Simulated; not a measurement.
# How long does r²SCAN take for GaSnHOCl2?

GaSnHOCl2 (SMILES [Cl][GaH][O][Sn][Cl]) has 6 atoms, and is taken here as neutral and with spin multiplicity 1. A run at the r²SCAN-D4/def2-SVP level (113 basis functions) needed 1.5 s, on 2 threads of an Intel Xeon 6975P-C (Granite Rapids). Every run below took under ten seconds.

Neighbour distances include: Sn–Cl 2.34 Å, Sn–O 2.06 Å, Ga–Cl 2.07 Å, Ga–O 1.74 Å. Single points, computed with an electronic-structure code. Hardware for each run: 2 threads of an Intel Xeon 6975P-C (Granite Rapids).

| Method | Basis | Energy (hartree) | HOMO–LUMO gap (eV) | Wall time | Notes |
| --- | --- | --- | --- | --- | --- |
| r²SCAN-D4 | def2-SVP (113 functions) | −3134.92764 | 3.70 | 1.5 s | no search from other starts; core potential |
| HF | STO-3G (69 functions) | −8847.93635 | – | 0.89 s |  |

No ratio is drawn from the two times, since the runs differ in settings.

The r²SCAN-D4/def2-SVP run was launched with `dft run input.yaml --threads 2 --pin off --max-ram 4350MiB --events-out events.jsonl --progress --plain --runs-dir runs`.

Each time is the wall time of a single run on a host shared with other jobs, which makes it rough. The times of the program are those of a development build of December 2026. Unless noted, its times include a search for a lower state from other starts. The results hold for the settings shown, and need not be converged.
